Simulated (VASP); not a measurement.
# CoS: results and run times by method

The system is a crystal of composition CoS. A run at the r²SCAN level (4 atoms, 8×8×6 k mesh) finished in 24 min in VASP, with 1 MPI rank on an AMD EPYC 9R45 (Zen 5).

Cell: 4 atoms, space group P4/nmm, edges of 3.623, 3.623 and 5.013 Å, angles of 90°, 16.45 Å³ per atom. Single points with forces, stress and populations, run with VASP 6.6.1. Settings: spin-polarised.
- PBE (plane waves to 520 eV with PAW (Co, S); 7×7×6 mesh): 2.3 min with 1 MPI rank on an Intel Xeon Platinum 8488C (Sapphire Rapids); no gap, pressure 2.9 GPa, largest force 0.400 eV/Å, net moment 0.95 μB
- PBEsol-D3(BJ) (plane waves to 520 eV with PAW (Co, S); 8×8×6 mesh): 2.0 min with 1 MPI rank on an AMD EPYC 9R45 (Zen 5); no gap, pressure −3.7 GPa, largest force 0.312 eV/Å, net moment 0.00 μB
- r²SCAN (plane waves to 900 eV with PAW (Co, S); 8×8×6 mesh): 24 min with 1 MPI rank on an AMD EPYC 9R45 (Zen 5); no gap, pressure −0.2 GPa, largest force 0.031 eV/Å, net moment 0.93 μB

No ratio to PBE is drawn for r²SCAN, since the runs differ in hardware and settings.

The r²SCAN run was launched with `mpirun -np 1 vasp_std > vasp.out`.

Times are wall-clock times, each measured once on a host shared with other jobs, which makes it rough. Some runs may not have reached the lowest state. Results belong to these settings; their convergence is not shown here.
